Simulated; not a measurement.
# What HF and r²SCAN cost for SiNH3Cl

SiNH3Cl (SMILES N=[SiH2].[Cl-]) has 6 atoms, and is taken here with a charge of −1 and with spin multiplicity 1. A run at the r²SCAN-D4/def2-SVPD level (95 basis functions) took 2.5 s, on 1 thread of an Arm Neoverse V1. Every run below took under ten seconds.

Neighbour distances: Si–N 1.62 Å, Si–H 1.44 to 1.47 Å, N–H 1.01 Å. No bond of normal length joins Cl and SiNH3, which come within 2.56 Å. Single points, computed with an electronic-structure code. Each run used 1 thread of an Arm Neoverse V1.

| Method | Basis | Energy (hartree) | Wall time | Notes |
| --- | --- | --- | --- | --- |
| r²SCAN-D4 | def2-SVPD (95 functions) | −805.93029 | 2.5 s | no search from other starts |
| HF | STO-3G (26 functions) | −795.46845 | 0.10 s |  |

No cost ratio is given, since the runs differ in settings.

The r²SCAN-D4/def2-SVPD run was launched with `dft run input.yaml --threads 1 --pin off --max-ram 2610MiB --events-out events.jsonl --progress --plain --runs-dir runs`.

Each time is the wall time of a single run on a host shared with other jobs, which makes it rough. The program was a development build of December 2026, and later builds may differ in speed. Unless noted, its times include a search for a lower state from other starts. Results belong to these settings; their convergence is not shown here.
